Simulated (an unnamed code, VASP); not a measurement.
# GeSi30: results and run times by method

The system is a supercell of composition GeSi30 with a charge of −2 per cell. A run at the HSE06 level (31 atoms, 1×1×1 shifted k mesh) needed 9.9 min in VASP, with 1 MPI rank on a virtual AMD Turin.

Cell: 31 atoms, edges of 9.474 Å, angles of 109.5°, 21.12 Å³ per atom. Single points with forces, stress and fields on a grid, run with VASP 6.6.1. Settings: plane waves to 410 eV with PAW (Ge_d, Si); no spin polarisation.

| Method | k mesh | Gap (eV) | Largest force (eV/Å) | Wall time | Hardware | Notes |
| --- | --- | --- | --- | --- | --- | --- |
| LDA | 1×1×1 shifted | – | 0.163 | 69 s | 1 MPI rank, Intel Xeon (Emerald Rapids) |  |
| PBE | 1×1×1 | none | 0.752 | 79 s | 1 MPI rank, AMD EPYC (Zen 5) |  |
| HSE06 | 1×1×1 shifted | – | 0.226 | 9.9 min | 1 MPI rank, virtual AMD Turin | PRECFOCK = Fast |

No ratio to PBE is drawn for HSE06, since the runs differ in hardware and settings. The time of HSE06 includes a first step with PBE, which took 2.2 min. A busy host probably lengthened the run of HSE06.

The cell is the same as above. Single points with forces, computed with the unnamed code. Settings: a 1×1×1 shifted k mesh; no spin polarisation. Each run used 8 threads of an AMD EPYC 9R45 (Zen 5).

| Method | Basis | Gap (eV) | Largest force (eV/Å) |
| --- | --- | --- | --- |
| PBE | PAW (an earlier set), 550 eV | 0.20 | 0.009 |
| r²SCAN | PAW (an earlier set), 500 eV | 0.27 | 0.292 |

Each step of the HSE06 run was launched with `mpirun -np 1 vasp_std > vasp.out`.

Each time is the wall time of a single run on a host shared with other jobs, which makes it rough. The unnamed code was a development build of December 2026. Gaps lie between the cell's highest filled and lowest empty level on the k mesh. The 1×1×1 mesh is coarse, and a denser one would cost more. The results hold for the settings shown, and need not be converged.
